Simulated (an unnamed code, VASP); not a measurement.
# What PBE and r²SCAN cost for TiSi3N4

The system is a crystal of composition TiSi3N4. A run at the r²SCAN level (8 atoms, 14×10×6 k mesh) finished in 18 min in VASP, with 1 MPI rank on an Intel Xeon.

Starting cell: 8 atoms, space group Pm-3m, edges of 4.657 Å, angles of 90°, 12.62 Å³ per atom. Relaxation of cell and atoms, computed with the unnamed code. Further output: populations. Settings: plane waves to 420 eV with PAW; a 4×4×4 k mesh; spin-polarised; PBE. Result: relaxed volume 9.48 Å³/atom, no gap, net moment 1.37 μB.

Another cell: 8 atoms, space group Pmmm, edges of 2.773, 4.186 and 6.139 Å, angles of 90°, 8.91 Å³ per atom. Single point with forces, stress and fields on a grid, computed with VASP 6.6.1. Settings: plane waves to 660 eV with PAW (N, Si, Ti_sv); a 14×10×6 k mesh; no spin polarisation. r²SCAN took 18 min with 1 MPI rank on an Intel Xeon. Result: no gap, pressure 0.7 GPa, largest force 0.013 eV/Å.

The time of r²SCAN includes a first step with PBE, which took 4.9 min.

Each step of the r²SCAN run was launched with `mpirun -np 1 vasp_std > vasp.out`.

Each time is the wall time of a single run on a host shared with other jobs, which makes it rough. Results belong to these settings; their convergence is not shown here.
